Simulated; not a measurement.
# NaIn15O24: results and run times by method

The system is a supercell of composition NaIn15O24 with a charge of −2 per cell. A run at the HSE06 level (40 atoms, 1×1×1 shifted k mesh) needed 12 s, on one NVIDIA H100 GPU and 4 threads of an AMD EPYC 7R13 (Zen 3).

Cell: 40 atoms, edges of 8.800 Å, angles of 109.5°, 13.12 Å³ per atom. Single points with forces, populations and analysis of states, computed with an electronic-structure code. Settings: a 1×1×1 shifted k mesh; no spin polarisation; symmetry off.

| Method | Basis | Gap (eV) | Largest force (eV/Å) | Wall time | Hardware |
| --- | --- | --- | --- | --- | --- |
| r²SCAN | PAW, 500 eV | 4.36 | 0.049 | 24 s | 4 threads, AMD EPYC 7R13 (Zen 3) |
| HSE06 | PAW, 420 eV | 5.36 | 0.139 | 12 s | 1 × NVIDIA H100 + 4 threads, AMD EPYC 7R13 (Zen 3) |

No cost ratio is given, since the runs differ in hardware and settings.

The HSE06 run was launched with `dft run in.yaml --threads 4 --pin off --max-ram 42750MiB --runs-dir r --events-out ev --progress --plain --backend cuda --devices 0, --max-vram 37GiB`.

Times are wall-clock times, each measured once on a shared host, where other jobs can slow it. Other jobs may have used the GPU too. The program was a development build of December 2026, and later builds may differ in speed. Gaps lie between the cell's highest filled and lowest empty level on the k mesh. The 1×1×1 mesh is coarse, and a denser one would cost more. Results belong to these settings; their convergence is not shown here.
